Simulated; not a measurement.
# In2Al: results and run times by method

The system is a crystal of composition In2Al. A run at the r²SCAN level (3 atoms, 10×10×10 k mesh) needed 6.3 s, on 1 thread of an Intel Xeon 6975P-C (Granite Rapids). Every run below took under ten seconds.

Starting cell: 3 atoms, space group Fm-3m, edges of 4.717 Å, angles of 60°, 24.74 Å³ per atom. Relaxation of cell and atoms, run with an electronic-structure code. Settings: plane waves to 420 eV with PAW; a 5×5×5 k mesh; no spin polarisation. PBE took 3.2 s on 1 thread of an Intel Xeon 6975P-C (Granite Rapids). Result: relaxed volume 26.57 Å³/atom, no gap.

Another cell: 3 atoms, space group Fm-3m, edges of 4.813 Å, angles of 60°, 26.28 Å³ per atom. Single point with forces and stress, computed with an electronic-structure code. Settings: plane waves to 500 eV with PAW; a 10×10×10 k mesh; no spin polarisation. r²SCAN took 6.3 s on 1 thread of an Intel Xeon 6975P-C (Granite Rapids). Result: no gap, pressure −1.7 GPa.

The r²SCAN run was launched with `dft run input.yaml --threads 1 --pin off --max-ram 2560MiB --backend cpu --events-out ev --progress --plain --runs-dir out`.

Each time is the wall time of a single run on a shared host, where other jobs can slow it. The times of the program are those of a development build of December 2026. Results belong to these settings; their convergence is not shown here.
